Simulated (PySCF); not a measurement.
# What KT3 and PBE0 cost for C5H9Se

C5H9Se (SMILES C=C(C)CC[Se-]) has 15 atoms, and is taken here with a charge of −1 and with spin multiplicity 1. An NMR calculation at the PBE0/pcSseg-1 level (171 basis functions) finished in 20 s in PySCF, on 1 thread of an Arm Neoverse V1. Every run below took under a minute.

Neighbour distances: C–Se 1.96 Å, C–C 1.32 to 1.52 Å, C–H 1.08 to 1.09 Å. NMR calculations, computed with PySCF 2.14.0 (with in-house routines). Settings: pcSseg-1 (171 functions); density fitting. Hardware for each run: 1 thread of an Arm Neoverse V1.

| Method | Mean C shielding (ppm) | Mean H shielding (ppm) | HOMO–LUMO gap (eV) | Wall time | Notes |
| --- | --- | --- | --- | --- | --- |
| KT3 | 113.0 | 29.04 | 1.39 | 33 s | also field gradients and a triplet excitation |
| PBE0 | 110.3 | 29.06 | 3.30 | 20 s |  |

No cost ratio is given, since the runs differ in settings.

Each time is the wall time of a single run on a shared host, where other jobs can slow it. The results hold for the settings shown, and need not be converged.
